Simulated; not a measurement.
# RuBr3: results and run times by method

The system is a crystal of composition RuBr3. A relaxation of cell and atoms at the r²SCAN level (8 atoms, 9×9×8 k mesh) took 7.5 min, on 1 thread of an Intel Xeon Platinum 8488C (Sapphire Rapids). Every run below took under ten minutes.

Starting cell: 8 atoms, space group P6_3/mcm, edges of 6.649, 6.649 and 5.871 Å, angles of 90°, 90° and 120°, 28.09 Å³ per atom. Relaxations of cell and atoms, computed with an electronic-structure code.
- PBE-D3(BJ) (plane waves to 420 eV with PAW; 6×6×8 mesh; no spin polarisation): 83 s on 1 thread of an Arm Neoverse V2; relaxed volume 26.07 Å³/atom, no gap
- r²SCAN (plane waves to 500 eV with PAW; 9×9×8 mesh; spin-polarised; also populations): 7.5 min on 1 thread of an Intel Xeon Platinum 8488C (Sapphire Rapids); relaxed volume 28.10 Å³/atom, no gap, net moment 0.74 μB

No cost ratio is given, since the runs differ in hardware and settings.

The r²SCAN run was launched with `dft run input.yaml --threads 1 --pin off --max-ram 2560MiB --backend cpu --events-out ev --progress --plain --runs-dir out`.

Times are wall-clock times, each measured once on a shared host, where other jobs can slow it. The times of the program are those of a development build of December 2026. With spin, its times can include a search for a lower state. Some runs may not have reached the lowest state. The results hold for the settings shown, and need not be converged.
